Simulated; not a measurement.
# How long does r²SCAN take for BeTi3?

The system is a crystal of composition BeTi3. A relaxation of cell and atoms at the r²SCAN level (4 atoms, 16×16×16 k mesh) took 5.1 min, on 1 thread of a virtual AMD Turin (Zen 5). Every run below took under ten minutes.

Starting cell: 4 atoms, space group I4/mmm, edges of 4.849 Å, angles of 133.2°, 133.2° and 68.3°, 14.87 Å³ per atom. Relaxations of cell and atoms, computed with an electronic-structure code. Settings: a 16×16×16 k mesh; no spin polarisation.
- PBE (plane waves to 420 eV with PAW): 3.4 min on 1 thread of an Arm Neoverse N1; relaxed volume 14.98 Å³/atom, no gap
- r²SCAN (plane waves to 500 eV with PAW): 5.1 min on 1 thread of a virtual AMD Turin (Zen 5); relaxed volume 14.88 Å³/atom, no gap

No ratio is drawn from the two times, since the runs differ in hardware and settings.

The r²SCAN run was launched with `dft run input.yaml --threads 1 --pin off --max-ram 3072MiB --backend cpu --events-out ev --progress --plain --runs-dir out`.

Each time is the wall time of a single run on a host shared with other jobs, which makes it rough. The program was a development build of December 2026, and later builds may differ in speed. The results hold for the settings shown, and need not be converged.
